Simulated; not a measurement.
# Ca27F55: results and run times by method

The system is a supercell of composition Ca27F55. A run at the HSE06 level (82 atoms, 1×1×1 k mesh) took 4.3 min, on 8 threads of an Intel Xeon Platinum 8488C (Sapphire Rapids). Every run below took under five minutes.

Cell: 82 atoms, edges of 11.692 Å, angles of 60°, 13.78 Å³ per atom. Single points with forces, run with an electronic-structure code. Settings: spin-polarised; total moment held. Each one ran with 8 threads of an Intel Xeon Platinum 8488C (Sapphire Rapids).

| Method | Basis | k mesh | Gap (eV) | Largest force (eV/Å) | Net moment (μB) | Wall time |
| --- | --- | --- | --- | --- | --- | --- |
| PBE | PAW (an earlier set), 420 eV | 1×1×1 shifted | 0.44 | 0.010 | 1.00 | 37 s |
| r²SCAN | PAW (an earlier set), 500 eV | 1×1×1 | 0.91 | 0.231 | 1.00 | 28 s |
| HSE06 | PAW (an earlier set), 420 eV | 1×1×1 | 2.39 | 0.509 | 1.00 | 4.3 min |

No ratio to PBE is drawn for r²SCAN or HSE06, since the runs differ in settings.

The HSE06 run was launched with `dft run input.yaml --threads 8 --pin off --max-ram 19783MiB --backend cpu --events-out ev --progress --plain --runs-dir out`.

Times are wall-clock times, each measured once on a host shared with other jobs, which makes it rough. The program was a development build of December 2026, and later builds may differ in speed. With spin, its times can include a search for a lower state. Gaps lie between the cell's highest filled and lowest empty level on the k mesh. Results belong to these settings; their convergence is not shown here.
